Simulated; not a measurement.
# What PBE and CCSD(T) cost for B10Sb

B10Sb has 11 atoms, and is taken here with a charge of +1 and with spin multiplicity 1. A run at the CCSD(T)/def2-SVP level (166 basis functions) finished in 65 s, on 4 threads of an Arm Neoverse V2, building on an earlier run. Every run below took under five minutes.

Neighbour distances: B–Sb 2.13 to 2.23 Å, B–B 1.58 to 1.82 Å. Single points, run with an electronic-structure code. Settings: no search from other starts. Each one ran with 4 threads of an Arm Neoverse V2.

| Method | Basis | Energy (hartree) | Correlation energy (hartree) | HOMO–LUMO gap (eV) | Wall time | Notes |
| --- | --- | --- | --- | --- | --- | --- |
| BLYP-D4 | def2-TZVP (360 functions) | −488.24105 | – | 0.86 | 6.5 s | core potential; started from an earlier run |
| PBE-D4 | def2-TZVP (360 functions) | −488.01612 | – | 0.89 | 7.5 s | core potential; started from an earlier run; also forces |
| r²SCAN-D4 | def2-TZVP (360 functions) | −488.32092 | – | 1.02 | 12 s | core potential; started from an earlier run |
| HF | STO-3G (77 functions) | −6494.50444 | – | 6.47 | 0.65 s |  |
| BHLYP-D4 | def2-TZVP (360 functions) | −488.15060 | – | 3.44 | 15 s | core potential; started from an earlier run |
| PBE0-D4 | def2-TZVP (360 functions) | −488.04713 | – | 2.16 | 12 s | core potential; started from an earlier run |
| ωB97X-V | def2-TZVP (360 functions) | −488.25181 | – | 5.64 | 24 s | core potential; started from an earlier run |
| MP2 | def2-TZVP (360 functions) | −486.92957 | −1.31625 | – | 16 s | 14 frozen orbitals; core potential; started from an earlier run |
| CCSD(T) | def2-SVP (166 functions) | −486.39087 | −1.04029 | – | 65 s | 14 frozen orbitals; core potential; started from an earlier run |

No ratio to PBE-D4/def2-TZVP is drawn for the higher levels, since the runs differ in settings.

The CCSD(T)/def2-SVP run was launched with `dft run in.yaml --threads 4 --pin off --events-out ev --progress --plain --max-ram 4787MiB`.

Times are wall-clock times, each measured once on a host shared with other jobs, which makes it rough. The program was a development build of December 2026, and later builds may differ in speed. Results belong to these settings; their convergence is not shown here.
